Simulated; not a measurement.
CH4AlBrSi at 3 levels of theory: results, times and hardware

CH4AlBrSi (SMILES C[SiH-][Al+][Br]) has 8 atoms, and is taken here as neutral and with spin multiplicity 1. A run at the CCSD(T)/def2-SVP level (102 basis functions) finished in 6.6 s, on 2 threads of an Arm Neoverse V2.

Neighbour distances include: Al–Br 2.27 Å, Al–Si 2.40 Å, Si–C 1.91 Å, Si–H 1.52 Å. Single points, run with an electronic-structure code. Each run used 2 threads of an Arm Neoverse V2.

Method   Basis                       Energy (hartree)  Correlation energy (hartree)  Wall time  Notes
MP2      def2-TZVPP (219 functions)  −3144.14161       −0.63829                      6.6 s      20 frozen orbitals
CCSD(T)  def2-SVP (102 functions)    −3143.54583       −0.58744                      6.6 s      20 frozen orbitals

No cost ratio is given, since the runs differ in settings.

Another geometry was used too. Neighbour distances include: Al–Br 2.31 Å, Al–Si 2.37 Å, Si–C 1.94 Å, Si–H 1.55 Å. Single point, computed with an electronic-structure code. Settings: def2-SVP (102 functions); no search from other starts. r²SCAN-D4 took 1.9 s on 2 threads of an Arm Neoverse V2. Result: energy −3146.00171 hartree.

The CCSD(T)/def2-SVP run was launched with:
    dft run input.yaml --threads 2 --pin off --max-ram 4350MiB --events-out events.jsonl --progress --plain --runs-dir runs

Times are wall-clock times, each measured once on a shared host, where other jobs can slow it. The times of the program are those of a development build of December 2026. Unless noted, its times include a search for a lower state from other starts. Results belong to these settings; their convergence is not shown here.
